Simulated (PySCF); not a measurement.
# The cost of calculations on DyNH6O3

DyNH6O3 has 11 atoms, and is taken here as neutral and with spin multiplicity 1. A run at the TPSSh level (119 basis functions) needed 12 s in PySCF, on 2 threads of an Arm Neoverse V1, building on an earlier run. Every run below took under a minute.

Neighbour distances: Dy–O 2.06 to 2.07 Å, Dy–N 2.51 Å, O–H 0.95 to 0.96 Å, N–H 1.02 Å. Single points with forces, run with PySCF 2.14.0. Settings: Dy lcecp-1-SVP with ECP55, O def2-SVP, H def2-SVP, N def2-SVP (119 functions); density fitting; 9 f electrons in the core, outside the multiplicity; started from an earlier run. Hardware for each run: 2 threads of an Arm Neoverse V1.

| Method | Energy (hartree) | HOMO–LUMO gap (eV) | Dipole (D) | Wall time |
| --- | --- | --- | --- | --- |
| revPBE | −321.06060 | 4.42 | 4.15 | 8.4 s |
| TPSSh | −321.10732 | 5.65 | 4.17 | 12 s |

No ratio is drawn from the two times, because of a start from an earlier run.

The TPSSh run was launched with `OMP_NUM_THREADS=2 python run.py`.

Each time is the wall time of a single run on a shared host, where other jobs can slow it. Results belong to these settings; their convergence is not shown here.
